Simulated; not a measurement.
# Timings for C2H8NPSi2: r²SCAN, CCSD(T) and more

C2H8NPSi2 (SMILES N#C[SiH2]C[SiH2]P) has 14 atoms, and is taken here as neutral and with spin multiplicity 1. A run at the CCSD(T)/def2-SVP level (136 basis functions) finished in 11 s, on 4 threads of an Arm Neoverse V2. Every run below took under a minute.

Neighbour distances include: Si–P 2.27 Å, Si–C 1.87 to 1.90 Å, C–N 1.16 Å, P–H 1.43 Å. Single points, computed with an electronic-structure code. Each one ran with 4 threads of an Arm Neoverse V2.
- MP2 (def2-TZVPP, 331 functions; 18 frozen orbitals): 6.3 s; energy −1054.46528 hartree, correlation energy −0.91608 hartree
- CCSD(T) (def2-SVP, 136 functions; 18 frozen orbitals): 11 s; energy −1053.91213 hartree, correlation energy −0.84142 hartree

No ratio is drawn from the two times, since the runs differ in settings.

Another geometry was used too. Neighbour distances include: Si–P 2.24 Å, Si–C 1.87 to 1.91 Å, C–N 1.15 Å, P–H 1.38 Å. Single point, run with an electronic-structure code. Settings: def2-SVP (136 functions); no search from other starts. r²SCAN-D4 took 1.5 s on 4 threads of an Arm Neoverse V2. Result: energy −1055.56574 hartree.

The CCSD(T)/def2-SVP run was launched with `dft run input.yaml --threads 4 --pin off --max-ram 7830MiB --events-out events.jsonl --progress --plain --runs-dir runs`.

Times are wall-clock times, each measured once on a shared host, where other jobs can slow it. The times of the program are those of a development build of December 2026. Unless noted, its times include a search for a lower state from other starts. Results belong to these settings; their convergence is not shown here.
